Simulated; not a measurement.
CH4AlSi: results and run times by method

CH4AlSi (SMILES C[Si][AlH+]) has 7 atoms, and is taken here with a charge of +1 and with spin multiplicity 3, which need not be its ground state. A run at the r²SCAN-D4/def2-SVP level (70 basis functions) finished in 1.3 s, on 2 threads of an Intel Xeon Platinum 8488C (Sapphire Rapids).

Neighbour distances: Al–Si 2.40 Å, Si–C 1.91 Å, Al–H 1.58 Å, C–H 1.09 Å. Single points, computed with an electronic-structure code. Settings: unrestricted. Hardware for each run: 2 threads of an Intel Xeon Platinum 8488C (Sapphire Rapids).

Method     Basis                    Energy (hartree)  Wall time  Notes
r²SCAN-D4  def2-SVP (70 functions)  −571.79456        1.3 s      no search from other starts
HF         STO-3G (27 functions)    −564.11564        0.16 s

No ratio is drawn from the two times, since the runs differ in settings.

The r²SCAN-D4/def2-SVP run was launched with:
    dft run input.yaml --threads 2 --pin off --max-ram 4350MiB --events-out events.jsonl --progress --plain --runs-dir runs

Each time is the wall time of a single run on a host shared with other jobs, which makes it rough. The program was a development build of December 2026, and later builds may differ in speed. Unless noted, its times include a search for a lower state from other starts. The results hold for the settings shown, and need not be converged.
